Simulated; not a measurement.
AlSi3 at 11 levels of theory: results, times and hardware

AlSi3 has 4 atoms, and is taken here with a charge of +1 and with spin multiplicity 5, which need not be its ground state. A run at the CCSD(T)/def2-TZVPP level (168 basis functions) took 37 s, on 4 threads of an Arm Neoverse V1, building on an earlier run.

Neighbour distances: Si–Si 2.39 to 2.44 Å, Al–Si 2.51 Å. Single points, run with an electronic-structure code. Settings: unrestricted; no search from other starts. Each run used 4 threads of an Arm Neoverse V1.

Method      Basis                       Energy (hartree)  Correlation energy (hartree)  Wall time  Notes
BLYP-D4     def2-TZVP (148 functions)   −1110.56839       –                             2.9 s      started from an earlier run
PBE-D4      def2-TZVP (148 functions)   −1109.98624       –                             2.5 s      started from an earlier run
r²SCAN-D4   def2-TZVP (148 functions)   −1110.43237       –                             8.0 s      started from an earlier run
HF          STO-3G (36 functions)       −1095.51319       –                             0.25 s
BHLYP-D4    def2-TZVP (148 functions)   −1110.53517       –                             8.0 s      started from an earlier run
PBE0-D4     def2-TZVP (148 functions)   −1110.07066       –                             4.1 s      started from an earlier run
r²SCANh-D4  def2-TZVP (148 functions)   −1110.42352       –                             9.5 s      started from an earlier run
B2PLYP      def2-TZVP (148 functions)   −1110.05141       –                             7.0 s      20 frozen orbitals; started from an earlier run
MP2         def2-TZVP (148 functions)   −1108.67654       −0.30718                      2.4 s      20 frozen orbitals; started from an earlier run
RPA@PBE     def2-TZVP (148 functions)   −1108.91749       −0.60400                      3.6 s      20 frozen orbitals; started from an earlier run
CCSD(T)     def2-TZVPP (168 functions)  −1108.74955       −0.37996                      37 s       20 frozen orbitals; started from an earlier run

No ratio to PBE-D4/def2-TZVP is drawn for the higher levels, because of different settings or a start from an earlier run. ⟨S²⟩ of the unrestricted determinant reaches 6.49, against 6.00 for a pure spin state. The T1 diagnostic reaches 0.075, so coupled cluster is less dependable here than usual.

The CCSD(T)/def2-TZVPP run was launched with:
    dft run in.yaml --threads 4 --pin off --events-out ev --progress --plain --max-ram 3916MiB

Times are wall-clock times, each measured once on a host shared with other jobs, which makes it rough. The program was a development build of December 2026, and later builds may differ in speed. The results hold for the settings shown, and need not be converged.
